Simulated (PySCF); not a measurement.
# C5H13BNO at 2 levels of theory: results, times and hardware

C5H13BNO (SMILES N[BH-](O)C1CCCC1) has 21 atoms, and is taken here with a charge of −1 and with spin multiplicity 1. A run at the BHandHLYP/ma-def2-SVP level (209 basis functions) needed 13 s in PySCF, on 1 thread of an Arm Neoverse V2. Every run below took under a minute.

Neighbour distances include: B–O 1.51 Å, B–N 1.55 Å, C–C 1.53 to 1.55 Å, B–C 1.64 Å. Single points, run with PySCF 2.14.0 (with in-house routines). Settings: ma-def2-SVP (209 functions); density fitting. Each one ran with 1 thread of an Arm Neoverse V2.

| Method | Energy (hartree) | HOMO–LUMO gap (eV) | Wall time |
| --- | --- | --- | --- |
| BHandHLYP | −352.81192 | 6.43 | 13 s |
| ωB97X-D3(BJ) | −353.21427 | 8.36 | 16 s |

Times are wall-clock times, each measured once on a shared host, where other jobs can slow it. Results belong to these settings; their convergence is not shown here.
